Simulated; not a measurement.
What PBE and HSE06 cost for AlSi8O16

The system is a supercell of composition AlSi8O16 with a charge of +3 per cell. A run at the HSE06 level (25 atoms, 1×1×1 shifted k mesh) finished in 14 s, on 8 threads of an Arm Neoverse V1, building on an earlier run. Every run below took under a minute.

Cell: 25 atoms, edges of 8.726, 8.726 and 7.186 Å, angles of 65.7°, 65.7° and 48.6°, 14.65 Å³ per atom. Single points with forces, computed with an electronic-structure code. Settings: a 1×1×1 shifted k mesh; no spin polarisation.

Method  Basis                         Gap (eV)  Largest force (eV/Å)  Wall time  Hardware                                            Notes
PBE     PAW (an earlier set), 550 eV  4.35      0.011                 3.1 s      8 threads, Arm Neoverse V1
r²SCAN  PAW (an earlier set), 500 eV  5.00      0.370                 4.1 s      8 threads, Arm Neoverse V1
HSE06   PAW (an earlier set), 420 eV  6.15      0.447                 14 s       8 threads, Arm Neoverse V1                          started from an earlier run; also populations and analysis of states
HSE06   PAW (an earlier set), 420 eV  6.15      0.447                 8.4 s      1 × NVIDIA H100 + 2 threads, AMD EPYC 7R13 (Zen 3)  started from an earlier run; also populations and analysis of states

No ratio to PBE is drawn for r²SCAN, HSE06 (CPU) or HSE06 (GPU), since the runs differ in hardware or settings.

The HSE06 (CPU) run was launched with:
    dft run input.yaml --threads 8 --pin off --max-ram 19783MiB --backend cpu --events-out ev --progress --plain --runs-dir out

Times are wall-clock times, each measured once on a host shared with other jobs, which makes it rough. Other jobs may have used the GPU too. The program was a development build of December 2026, and later builds may differ in speed. Gaps lie between the cell's highest filled and lowest empty level on the k mesh. The 1×1×1 mesh is coarse, and a denser one would cost more. The results hold for the settings shown, and need not be converged.
